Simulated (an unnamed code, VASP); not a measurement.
# CaPbCl6: results and run times by method

The system is a crystal of composition CaPbCl6. A relaxation of cell and atoms at the r²SCAN+rVV10 level (8 atoms, 4×4×4 k mesh) took 51 min in VASP, with 1 MPI rank on an Intel Xeon.

Starting cell: 8 atoms, space group Fm-3m, edges of 7.398 Å, angles of 120°, 120° and 90°, 35.79 Å³ per atom. Relaxation of cell and atoms, computed with VASP 6.6.1. Settings: plane waves to 550 eV with PAW (Ca_sv, Cl, Pb_d); a 4×4×4 k mesh; no spin polarisation. r²SCAN+rVV10 took 51 min with 1 MPI rank on an Intel Xeon. Result: relaxed volume 35.98 Å³/atom, gap 1.00 eV.

The time of r²SCAN+rVV10 includes a first relaxation with PBE, which took 13 min.

Starting cell: 8 atoms, space group I4/mmm, edges of 7.068 Å, angles of 121.8°, 121.8° and 87°, 30.33 Å³ per atom. Relaxation of cell and atoms, computed with the unnamed code. Settings: plane waves to 420 eV with PAW; a 4×4×4 k mesh; no spin polarisation; PBEsol. Result: relaxed volume 35.79 Å³/atom, gap 0.57 eV.

Each step of the r²SCAN+rVV10 run was launched with `mpirun -np 1 vasp_std > vasp.out`.

Each time is the wall time of a single run on a host shared with other jobs, which makes it rough. Gaps are read on the k mesh, which can miss the band edges. The results hold for the settings shown, and need not be converged.
